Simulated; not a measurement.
# Timings for Al3SbN2: PBE, HSE06 and more

The system is a crystal of composition Al3SbN2. A run at the HSE06 level (6 atoms, 4×4×4 k mesh) took 31 s, on 4 threads of an Arm Neoverse V1. Every run below took under five minutes.

Cell: 6 atoms, space group Imm2, edges of 6.236 Å, angles of 151.1°, 56.9° and 132.1°, 14.41 Å³ per atom. Single points with forces and stress, computed with an electronic-structure code. Settings: no spin polarisation. Each run used 4 threads of an Arm Neoverse V1.
- PBE (plane waves to 420 eV with PAW; 10×10×10 mesh; also bands on a path): 14 s; no gap, pressure 2.8 GPa, largest force 0.161 eV/Å
- r²SCAN (plane waves to 500 eV with PAW; 6×6×6 mesh): 7.4 s; no gap, pressure 0.1 GPa, largest force 0.161 eV/Å
- HSE06 (plane waves to 420 eV with PAW; 4×4×4 mesh; also fields on a grid): 31 s; no gap, pressure −1.0 GPa, largest force 0.271 eV/Å

No ratio to PBE is drawn for r²SCAN or HSE06, since the runs differ in settings.

Starting cell: 6 atoms, space group Imm2, edges of 6.281 Å, angles of 151.1°, 57° and 132.1°, 14.73 Å³ per atom. Relaxation of cell and atoms, computed with an electronic-structure code. Settings: plane waves to 500 eV with PAW; an 8×8×8 k mesh; no spin polarisation. r²SCAN took 90 s on 4 threads of an Arm Neoverse V1. Result: relaxed volume 14.41 Å³/atom, no gap.

The HSE06 run was launched with `dft run input.yaml --threads 4 --pin off --max-ram 4608MiB --backend cpu --events-out ev --progress --plain --runs-dir out`.

Each time is the wall time of a single run on a shared host, where other jobs can slow it. The program was a development build of December 2026, and later builds may differ in speed. The 4×4×4 mesh is coarse, and a denser one would cost more. Results belong to these settings; their convergence is not shown here.
